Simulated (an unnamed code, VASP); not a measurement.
Timings for C5H15NSi: PBE, HSE06 and more

The system is C5H15NSi in a periodic box. A run at the HSE06-D3(BJ) level (22 atoms, 1×1×1 k mesh) needed 10 s in the unnamed code, on one NVIDIA H100 GPU and 2 threads of an AMD EPYC 7R13 (Zen 3).

Cell: 22 atoms, edges of 15.844, 16.344 and 16.844 Å, angles of 90°. Single points, run with the unnamed code. Settings: a 1×1×1 k mesh; no spin polarisation. Each run used one NVIDIA H100 GPU and 2 threads of an AMD EPYC 7R13 (Zen 3).

Method        Basis        Gap (eV)  Largest force (eV/Å)  Wall time  Notes
PBE           PAW, 420 eV  4.01      0.035                 4.3 s      also forces
RPBE          PAW, 420 eV  3.91      0.261                 4.1 s      also forces
r²SCAN        PAW, 500 eV  4.75      0.256                 9.1 s      also forces
HSE06-D3(BJ)  PAW, 420 eV  5.11      –                     10 s

No ratio to PBE is drawn for r²SCAN or HSE06-D3(BJ), since the runs differ in settings. The gap is 1.10 eV wider with HSE06-D3(BJ) than with PBE.

The cell is the same as above. Single points with forces and stress, computed with VASP 6.6.1. Settings: a 1×1×1 k mesh; no spin polarisation.

Method        Basis                      Gap (eV)  Largest force (eV/Å)  Hardware                      Notes
PBE           PAW (C, H, N, Si), 520 eV  4.01      0.049                 1 MPI rank, Intel Xeon
r²SCAN        PAW (C, H, N, Si), 580 eV  4.77      0.297                 1 MPI rank, Intel Xeon
HSE06-D3(BJ)  PAW (C, H, N, Si), 520 eV  5.11      0.251                 1 MPI rank, AMD EPYC (Zen 4)  PRECFOCK = Fast

From PBE to HSE06-D3(BJ) the gap goes from 4.01 to 5.11 eV.

Each step of the HSE06-D3(BJ) (VASP) run was launched with:
    mpirun -np 1 vasp_gam > vasp.out

Each time is the wall time of a single run on a host shared with other jobs, which makes it rough. Other jobs may have used the GPU too. The times of the unnamed code are those of a development build of December 2026. Gaps lie between the cell's highest filled and lowest empty level on the k mesh. The results hold for the settings shown, and need not be converged.
